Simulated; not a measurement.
CH2FNaOSi at 2 levels of theory: results, times and hardware

CH2FNaOSi (SMILES O=[Si]([Na])CF) has 7 atoms, and is taken here as neutral and with spin multiplicity 1. A run at the r²SCAN-D4/def2-SVP level (85 basis functions) took 1.9 s, on 1 thread of an Intel Xeon Platinum 8488C (Sapphire Rapids). Every run below took under ten seconds.

Neighbour distances include: Na–Si 2.70 Å, Si–O 1.52 Å, Si–C 1.94 Å, C–F 1.41 Å. Single points, computed with an electronic-structure code. Hardware for each run: 1 thread of an Intel Xeon Platinum 8488C (Sapphire Rapids).

Method     Basis                    Energy (hartree)  Wall time  Notes
r²SCAN-D4  def2-SVP (85 functions)  −665.67926        1.9 s      no search from other starts
HF         STO-3G (35 functions)    −655.81409        0.18 s

No cost ratio is given, since the runs differ in settings.

The r²SCAN-D4/def2-SVP run was launched with:
    dft run input.yaml --threads 1 --pin off --max-ram 2610MiB --events-out events.jsonl --progress --plain --runs-dir runs

Times are wall-clock times, each measured once on a host shared with other jobs, which makes it rough. The times of the program are those of a development build of December 2026. Unless noted, its times include a search for a lower state from other starts. Results belong to these settings; their convergence is not shown here.
